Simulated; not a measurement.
# How long does CCSD(T) take for C4H4N2OSe?

C4H4N2OSe (SMILES CC(=O)c1cn[se]n1) has 12 atoms, and is taken here as neutral and with spin multiplicity 1. A run at the CCSD(T)/def2-SVP level (150 basis functions) took 58 s, on 4 threads of an Arm Neoverse V1.

Neighbour distances include: N–Se 1.79 to 1.80 Å, C–O 1.21 Å, C–N 1.30 to 1.31 Å, C–C 1.45 to 1.50 Å. Single points, computed with an electronic-structure code. Each one ran with 4 threads of an Arm Neoverse V1.
- MP2 (def2-TZVPP, 321 functions; 16 frozen orbitals): 13 s; energy −2739.03329 hartree, correlation energy −1.53599 hartree
- CCSD(T) (def2-SVP, 150 functions; 16 frozen orbitals): 58 s; energy −2738.14285 hartree, correlation energy −1.34290 hartree

No ratio is drawn from the two times, since the runs differ in settings.

Another geometry was used too. Neighbour distances include: N–Se 1.74 to 1.77 Å, C–O 1.20 Å, C–N 1.30 to 1.32 Å, C–C 1.42 to 1.51 Å. Single point, run with an electronic-structure code. Settings: def2-SVP (150 functions); no search from other starts. r²SCAN-D4 took 2.0 s on 4 threads of an Arm Neoverse V1. Result: energy −2740.34289 hartree.

The CCSD(T)/def2-SVP run was launched with `dft run input.yaml --threads 4 --pin off --max-ram 7830MiB --events-out events.jsonl --progress --plain --runs-dir runs`.

Times are wall-clock times, each measured once on a shared host, where other jobs can slow it. The times of the program are those of a development build of December 2026. Unless noted, its times include a search for a lower state from other starts. The results hold for the settings shown, and need not be converged.
